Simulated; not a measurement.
# Timings for C4H5BClN: r²SCAN, CCSD(T) and more

C4H5BClN (SMILES Bc1[nH]ccc1Cl) has 12 atoms, and is taken here as neutral and with spin multiplicity 1. A run at the CCSD(T)/def2-SVP level (127 basis functions) needed 27 s, on 2 threads of an AMD EPYC 7R43 (Zen 3). Every run below took under a minute.

Neighbour distances include: C–Cl 1.72 Å, C–N 1.35 to 1.40 Å, C–C 1.40 to 1.41 Å, B–C 1.51 Å. Single points, run with an electronic-structure code. Hardware for each run: 2 threads of an AMD EPYC 7R43 (Zen 3).
- MP2 (def2-TZVPP, 298 functions; 11 frozen orbitals): 15 s; energy −694.21676 hartree, correlation energy −1.12700 hartree
- CCSD(T) (def2-SVP, 127 functions; 11 frozen orbitals): 27 s; energy −693.66335 hartree, correlation energy −0.98879 hartree

No ratio is drawn from the two times, since the runs differ in settings.

Another geometry was used too. Neighbour distances include: C–Cl 1.70 Å, C–N 1.34 to 1.38 Å, C–C 1.38 to 1.40 Å, B–C 1.51 Å. Single point, computed with an electronic-structure code. Settings: def2-SVP (127 functions); no search from other starts. r²SCAN-D4 took 3.6 s on 2 threads of an AMD EPYC 7R43 (Zen 3). Result: energy −694.73696 hartree, HOMO–LUMO gap 3.69 eV.

The CCSD(T)/def2-SVP run was launched with `dft run input.yaml --threads 2 --pin off --max-ram 5220MiB --events-out events.jsonl --progress --plain --runs-dir runs`.

Times are wall-clock times, each measured once on a host shared with other jobs, which makes it rough. The program was a development build of December 2026, and later builds may differ in speed. Unless noted, its times include a search for a lower state from other starts. Results belong to these settings; their convergence is not shown here.
